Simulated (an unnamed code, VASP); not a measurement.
# The cost of calculations on AuSnBr3

The system is a crystal of composition AuSnBr3. A relaxation of cell and atoms at the r²SCAN+rVV10 level (5 atoms, 4×4×4 k mesh) took 8.7 min in VASP, with 1 MPI rank on an AMD EPYC (Zen 5).

Starting cell: 5 atoms, space group Pm-3m, edges of 5.225 Å, angles of 90°, 28.54 Å³ per atom. Relaxation of cell and atoms, run with VASP 6.6.1. Settings: plane waves to 550 eV with PAW (Au, Br, Sn_d); a 4×4×4 k mesh; no spin polarisation. r²SCAN+rVV10 took 8.7 min with 1 MPI rank on an AMD EPYC (Zen 5). Result: relaxed volume 29.36 Å³/atom, no gap.

The time of r²SCAN+rVV10 includes a first relaxation with PBE, which took 67 s.

Starting cell: 5 atoms, space group Pm-3m, edges of 5.478 Å, angles of 90°, 32.88 Å³ per atom. Relaxation of cell and atoms, computed with the unnamed code. Settings: plane waves to 420 eV with PAW; a 4×4×4 k mesh; no spin polarisation; PBEsol. Result: relaxed volume 28.54 Å³/atom, no gap.

Each step of the r²SCAN+rVV10 run was launched with `mpirun -np 1 vasp_std > vasp.out`.

Each time is the wall time of a single run on a shared host, where other jobs can slow it. The results hold for the settings shown, and need not be converged.
